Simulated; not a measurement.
# Timings for C2H5B2: HF and r²SCAN

C2H5B2 (SMILES B=C=C[BH3-]) has 9 atoms, and is taken here with a charge of −1 and with spin multiplicity 1. A run at the r²SCAN-D4/def2-SVPD level (120 basis functions) finished in 3.3 s, on 2 threads of an Arm Neoverse N1. Every run below took under ten seconds.

Neighbour distances: C–C 1.33 Å, B–C 1.35 to 1.61 Å, C–H 1.10 Å, B–H 1.16 to 1.23 Å. Single points, run with an electronic-structure code. Each one ran with 2 threads of an Arm Neoverse N1.

| Method | Basis | Energy (hartree) | HOMO–LUMO gap (eV) | Wall time | Notes |
| --- | --- | --- | --- | --- | --- |
| r²SCAN-D4 | def2-SVPD (120 functions) | −128.67266 | 2.03 | 3.3 s | no search from other starts |
| HF | STO-3G (25 functions) | −126.21402 | – | 0.16 s |  |

No cost ratio is given, since the runs differ in settings.

The r²SCAN-D4/def2-SVPD run was launched with `dft run input.yaml --threads 2 --pin off --max-ram 4350MiB --events-out events.jsonl --progress --plain --runs-dir runs`.

Times are wall-clock times, each measured once on a host shared with other jobs, which makes it rough. The program was a development build of December 2026, and later builds may differ in speed. Unless noted, its times include a search for a lower state from other starts. The results hold for the settings shown, and need not be converged.
